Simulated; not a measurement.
# Timings for C2H3BeNaO: HF and r²SCAN

C2H3BeNaO has 8 atoms, and is taken here as neutral and with spin multiplicity 1. A run at the r²SCAN-D4/def2-SVP level (81 basis functions) needed 1.7 s, on 2 threads of an Arm Neoverse V1.

Neighbour distances include: Na–O 1.98 Å, Na–C 2.16 Å, C–O 1.41 Å, C–C 1.35 Å. Single points, computed with an electronic-structure code. Each one ran with 2 threads of an Arm Neoverse V1.
- r²SCAN-D4 (def2-SVP, 81 functions; no search from other starts): 1.7 s; energy −329.94017 hartree
- HF (STO-3G, 32 functions): 0.14 s; energy −324.69380 hartree

No ratio is drawn from the two times, since the runs differ in settings.

The r²SCAN-D4/def2-SVP run was launched with `dft run input.yaml --threads 2 --pin off --max-ram 4350MiB --events-out events.jsonl --progress --plain --runs-dir runs`.

Each time is the wall time of a single run on a shared host, where other jobs can slow it. The times of the program are those of a development build of December 2026. Unless noted, its times include a search for a lower state from other starts. Results belong to these settings; their convergence is not shown here.
